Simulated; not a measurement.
# How long does HSE06 take for Al31GeAs32?

The system is a supercell of composition Al31GeAs32. A run at the HSE06 level (64 atoms, 1×1×1 shifted k mesh) needed 72 s, on one NVIDIA GB300 GPU and 8 threads of an Arm Neoverse V2. Every run below took under five minutes.

Cell: 64 atoms, edges of 11.348 Å, angles of 90°, 22.83 Å³ per atom. Single points with forces, populations and analysis of states, computed with an electronic-structure code. Settings: plane waves to 420 eV with PAW; a 1×1×1 shifted k mesh; spin-polarised; symmetry off.

| Method | Gap (eV) | Largest force (eV/Å) | Net moment (μB) | Wall time | Hardware |
| --- | --- | --- | --- | --- | --- |
| LDA | 0.11 | 0.038 | 0.99 | 7.3 s | 1 × NVIDIA H100 + 2 threads, AMD EPYC 7R13 (Zen 3) |
| PBE | 0.18 | 0.091 | 1.00 | 10 s | 1 × NVIDIA H100 + 2 threads, AMD EPYC 7R13 (Zen 3) |
| HSE06 | – | 0.083 | – | 72 s | 1 × NVIDIA GB300 + 8 threads, Arm Neoverse V2 |
| PBE0 | – | 0.097 | – | 2.1 min | 1 × NVIDIA H100 + 2 threads, AMD EPYC 7R13 (Zen 3) |

No ratio to PBE is drawn for HSE06 or PBE0, because of different hardware or searches for a lower state. At one k point in this cell, the results of HSE06 and PBE0 may be off.

The HSE06 run was launched with `dft run in.yaml --threads 8 --pin off --max-ram 118750MiB --runs-dir r --events-out ev --progress --plain --backend cuda --devices 0,`.

Each time is the wall time of a single run on a host shared with other jobs, which makes it rough. Other jobs may have used the GPU too. The times of the program are those of a development build of December 2026. With spin, its times can include a search for a lower state. Gaps lie between the cell's highest filled and lowest empty level on the k mesh. Results belong to these settings; their convergence is not shown here.
